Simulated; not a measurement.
# The cost of calculations on Zn4GaAl7O16

The system is a periodic cell of composition Zn4GaAl7O16. A run at the HSE06 level (56 atoms, 1×1×1 k mesh) finished in 68 s, on 7 threads of an Arm Neoverse V2. Every run below took under five minutes.

Cell: 56 atoms, edges of 8.123 Å, angles of 90°, 9.57 Å³ per atom. Single point with forces, populations and analysis of states, run with an electronic-structure code. Settings: plane waves to 420 eV with PAW; a 1×1×1 k mesh; no spin polarisation. HSE06 took 68 s on 7 threads of an Arm Neoverse V2. Result: gap 5.74 eV, largest force 0.275 eV/Å.

Starting cell: 56 atoms, space group P1, edges of 8.121 Å, angles of 90°, 9.56 Å³ per atom. Relaxation of the atoms and part of the cell, run with an electronic-structure code. Further output: populations. Settings: plane waves to 420 eV with PAW; a 1×1×1 shifted k mesh; no spin polarisation; symmetry off. PBEsol took 24 s on 7 threads of an Arm Neoverse V2. Result: relaxed volume 9.57 Å³/atom, gap 4.79 eV.

The HSE06 run was launched with `dft run in.yaml --threads 7 --pin off --max-ram 13300MiB --runs-dir r --events-out ev --progress --plain`.

Each time is the wall time of a single run on a shared host, where other jobs can slow it. The times of the program are those of a development build of December 2026. Gaps are read on the k mesh, which can miss the band edges. The 1×1×1 mesh is coarse, and a denser one would cost more. Results belong to these settings; their convergence is not shown here.
